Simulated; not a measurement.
# CH5B2ClO: results and run times by method

CH5B2ClO has 10 atoms, and is taken here as neutral and with spin multiplicity 1. A run at the CCSD(T)/def2-TZVPP level (236 basis functions) needed 97 s, on 4 threads of an Arm Neoverse V2. Every run below took under five minutes.

Neighbour distances include: B–Cl 1.80 Å, C–O 1.28 Å, B–C 1.53 to 1.54 Å, B–B 2.01 Å. Single points, computed with an electronic-structure code. Hardware for each run: 4 threads of an Arm Neoverse V2.

| Method | Basis | Energy (hartree) | Correlation energy (hartree) | HOMO–LUMO gap (eV) | Dipole (D) | Wall time | Notes |
| --- | --- | --- | --- | --- | --- | --- | --- |
| BLYP-D4 | def2-TZVPP (236 functions) | −626.24228 | – | 2.84 | – | 1.8 s |  |
| revPBE-D4 | def2-TZVPP (236 functions) | −626.18424 | – | 2.82 | – | 1.6 s |  |
| B97M-V | def2-TZVPP (236 functions) | −626.17344 | – | 3.41 | – | 7.0 s |  |
| r²SCAN-D4 | def2-TZVPP (236 functions) | −626.16848 | – | 3.26 | 4.06 | 3.9 s | also forces |
| HSE06-D4 | def2-TZVPP (236 functions) | −625.92896 | – | 4.36 | – | 2.5 s |  |
| LC-ωPBE | def2-TZVPP (236 functions) | −626.05281 | – | 10.26 | – | 2.2 s |  |
| PBE0-D4 | def2-TZVPP (236 functions) | −625.94658 | – | 5.15 | – | 2.3 s |  |
| B2PLYP | def2-TZVPP (236 functions) | −626.01664 | – | – | – | 4.4 s | 9 frozen orbitals |
| MP2 | def2-QZVPP (448 functions) | −625.43825 | −0.86898 | – | – | 16 s | 9 frozen orbitals |
| RPA@PBE | def2-TZVPP (236 functions) | −625.83743 | −1.35091 | – | – | 4.3 s | 9 frozen orbitals |
| CCSD(T) | def2-TZVPP (236 functions) | −625.44094 | −0.89196 | – | – | 97 s | 9 frozen orbitals |

With matching settings and hardware, B2PLYP/def2-TZVPP took about 2.4 times as long as BLYP-D4/def2-TZVPP, RPA@PBE/def2-TZVPP about 2.4 times and CCSD(T)/def2-TZVPP about 54 times. No ratio to BLYP-D4/def2-TZVPP is drawn for r²SCAN-D4/def2-TZVPP or MP2/def2-QZVPP, since the runs differ in settings.

The CCSD(T)/def2-TZVPP run was launched with `dft run in.yaml --threads 4 --pin off --events-out ev --progress --plain --max-ram 10444MiB`.

Each time is the wall time of a single run on a host shared with other jobs, which makes it rough. The program was a development build of December 2026, and later builds may differ in speed. Unless noted, its times include a search for a lower state from other starts. The results hold for the settings shown, and need not be converged.
